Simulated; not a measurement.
# What PBE and RPA@PBE cost for PdBr2

PdBr2 has 3 atoms, and is taken here as neutral and with spin multiplicity 3, which need not be its ground state. A run at the RPA@PBE/def2-TZVP level (136 basis functions) took 6.0 s, on 2 threads of an Intel Xeon Platinum 8488C (Sapphire Rapids), building on an earlier run.

Neighbour distances: Pd–Br 2.32 Å. Single points, computed with an electronic-structure code. Settings: def2-TZVP (136 functions); unrestricted; no search from other starts; core potential; started from an earlier run. Each run used 2 threads of an Intel Xeon Platinum 8488C (Sapphire Rapids).

| Method | Energy (hartree) | Correlation energy (hartree) | Wall time | Notes |
| --- | --- | --- | --- | --- |
| PBE-D4 | −5275.52631 | – | 2.8 s |  |
| revPBE-D4 | −5275.89936 | – | 4.5 s |  |
| r²SCAN-D4 | −5276.28879 | – | 7.0 s |  |
| HF | −5271.93053 | – | 25 s |  |
| BHLYP-D4 | −5276.12959 | – | 56 s |  |
| PBE0-D4 | −5275.65719 | – | 9.5 s |  |
| r²SCANh-D4 | −5276.26264 | – | 12 s |  |
| MP2 | −5272.91876 | −0.98823 | 2.1 min | 18 frozen orbitals |
| RPA@PBE | −5273.31178 | −1.48796 | 6.0 s | 18 frozen orbitals |

No ratio to PBE-D4 is drawn for the higher levels, because of a start from an earlier run.

The RPA@PBE run was launched with `dft run in.yaml --threads 2 --pin off --events-out ev --progress --plain --max-ram 4352MiB`.

Times are wall-clock times, each measured once on a host shared with other jobs, which makes it rough. The program was a development build of December 2026, and later builds may differ in speed. The results hold for the settings shown, and need not be converged.
